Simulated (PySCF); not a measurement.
C13H12N2O3: results and run times by method

C13H12N2O3 (SMILES COc1ccc(C=CC=C2NC(=O)NC2=O)cc1) has 30 atoms, and is taken here as neutral and with spin multiplicity 1. An NMR calculation at the B3LYP/pcSseg-1 level (366 basis functions) finished in 5.6 min in PySCF, on 1 thread of an AMD EPYC 9R14 (Zen 4). Every run below took under ten minutes.

Neighbour distances include: C–O 1.20 to 1.41 Å, C–N 1.37 to 1.39 Å, C–C 1.35 to 1.48 Å, N–H 1.01 Å. NMR calculations, computed with PySCF 2.14.0 (with in-house routines). Settings: pcSseg-1 (366 functions); density fitting. Hardware for each run: 1 thread of an AMD EPYC 9R14 (Zen 4).

Method  Mean C shielding (ppm)  Mean H shielding (ppm)  HOMO–LUMO gap (eV)  Wall time
PBE     53.8                    25.58                   2.13                6.0 min
B3LYP   50.1                    25.75                   3.32                5.6 min
PBE0    55.9                    25.54                   3.63                4.3 min

No ratio to PBE is drawn for B3LYP or PBE0, because of possibly different loads on the hosts. A busy host probably lengthened the runs of PBE, B3LYP and PBE0.

Times are wall-clock times, each measured once on a shared host, where other jobs can slow it. Results belong to these settings; their convergence is not shown here.
